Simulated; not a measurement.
# AlSi2HBrCl: results and run times by method

AlSi2HBrCl has 6 atoms, and is taken here as neutral and with spin multiplicity 1. A run at the r²SCAN-D4/def2-SVP level (109 basis functions) finished in 1.9 s, on 2 threads of an Intel Xeon Platinum 8375C (Ice Lake).

Neighbour distances include: Al–Br 2.28 Å, Al–Cl 2.13 Å, Si–Si 2.26 Å, Al–Si 2.57 to 2.63 Å. Single points, run with an electronic-structure code. Hardware for each run: 2 threads of an Intel Xeon Platinum 8375C (Ice Lake).
- r²SCAN-D4 (def2-SVP, 109 functions; no search from other starts): 1.9 s; energy −3855.55235 hartree, HOMO–LUMO gap 0.41 eV
- HF (STO-3G, 55 functions): 0.40 s; energy −3810.05097 hartree

No ratio is drawn from the two times, since the runs differ in settings.

The r²SCAN-D4/def2-SVP run was launched with `dft run input.yaml --threads 2 --pin off --max-ram 4350MiB --events-out events.jsonl --progress --plain --runs-dir runs`.

Times are wall-clock times, each measured once on a host shared with other jobs, which makes it rough. The program was a development build of December 2026, and later builds may differ in speed. Unless noted, its times include a search for a lower state from other starts. The results hold for the settings shown, and need not be converged.
